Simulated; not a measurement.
# How long does CCSDT(Q) take for Ge2NH?

Ge2NH has 4 atoms, and is taken here as neutral and with spin multiplicity 1. A run at the CCSDT(Q)/cc-pVTZ level (130 basis functions) needed 16 s, on one NVIDIA H100 GPU and 2 threads of an AMD EPYC 7R13 (Zen 3). Every run below took under five minutes.

Neighbour distances: Ge–Ge 2.33 Å, Ge–N 1.70 Å, N–H 1.02 Å. Single points, computed with an electronic-structure code. Settings: cc-pVTZ (130 functions).

| Method | Energy (hartree) | Correlation energy (hartree) | Wall time | Hardware | Notes |
| --- | --- | --- | --- | --- | --- |
| PBE | −4208.69987 | – | 19 s | 1 thread, AMD EPYC 7R13 (Zen 3) | unrestricted |
| r²SCAN | −4209.33565 | – | 45 s | 1 thread, AMD EPYC 7R13 (Zen 3) | unrestricted |
| HF | −4205.78422 | – | 78 s | 1 thread, AMD EPYC 7R13 (Zen 3) | unrestricted |
| B3LYP | −4209.47446 | – | 27 s | 1 thread, AMD EPYC 7R13 (Zen 3) | unrestricted |
| PBE0 | −4208.79070 | – | 27 s | 1 thread, AMD EPYC 7R13 (Zen 3) | unrestricted |
| ωB97M-V | −4209.12736 | – | 92 s | 1 thread, AMD EPYC 7R13 (Zen 3) | unrestricted |
| B2PLYP | −4208.51602 | – | 90 s | 1 thread, AMD EPYC 7R13 (Zen 3) | 29 frozen orbitals; unrestricted |
| RPA@PBE | −4206.37253 | −0.65850 | 23 s | 1 thread, AMD EPYC 7R13 (Zen 3) | 29 frozen orbitals; unrestricted |
| CCSD(T) | −4206.19910 | −0.44686 | 20 s | 1 thread, AMD EPYC 7R13 (Zen 3) | 29 frozen orbitals |
| CCSDT(Q) | −4206.20400 | −0.45175 | 16 s | 1 × NVIDIA H100 + 2 threads, AMD EPYC 7R13 (Zen 3) | 29 frozen orbitals |

No ratio to PBE is drawn for the higher levels, because of different hardware or settings or searches for a lower state. ⟨S²⟩ of the unrestricted determinant reaches 1.34, against 0.00 for a pure spin state. CCSDT(Q) lies 4.90 millihartree below CCSD(T).

The CCSDT(Q) run was launched with `dft run in.yaml --threads 2 --pin off --events-out ev --progress --plain --max-ram 24576MiB --backend cuda --devices 0, --max-vram 18GiB`.

Each time is the wall time of a single run on a host shared with other jobs, which makes it rough. Other jobs may have used the GPU too. The times of the program are those of a development build of December 2026. Unless noted, its times include a search for a lower state from other starts. The results hold for the settings shown, and need not be converged.
